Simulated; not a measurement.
Timings for TaSi17N24: r²SCAN and HSE06

The system is a supercell of composition TaSi17N24. A run at the HSE06 level (42 atoms, 1×1×1 shifted k mesh) finished in 92 s, on 7 threads of an Arm Neoverse V2. Every run below took under five minutes.

Cell: 42 atoms, edges of 7.625, 7.625 and 8.731 Å, angles of 90°, 90° and 120°, 10.47 Å³ per atom. Single points with forces, populations and analysis of states, run with an electronic-structure code. Settings: a 1×1×1 shifted k mesh; spin-polarised; symmetry off. Hardware for each run: 7 threads of an Arm Neoverse V2.

Method  Basis        Gap (eV)  Largest force (eV/Å)  Net moment (μB)  Wall time
r²SCAN  PAW, 500 eV  1.21      0.465                 1.00             31 s
HSE06   PAW, 420 eV  2.09      0.448                 1.00             92 s

No ratio is drawn from the two times, since the runs differ in settings.

The HSE06 run was launched with:
    dft run in.yaml --threads 7 --pin off --max-ram 13300MiB --runs-dir r --events-out ev --progress --plain

Times are wall-clock times, each measured once on a shared host, where other jobs can slow it. The program was a development build of December 2026, and later builds may differ in speed. With spin, its times can include a search for a lower state. Gaps lie between the cell's highest filled and lowest empty level on the k mesh. The 1×1×1 mesh is coarse, and a denser one would cost more. Results belong to these settings; their convergence is not shown here.
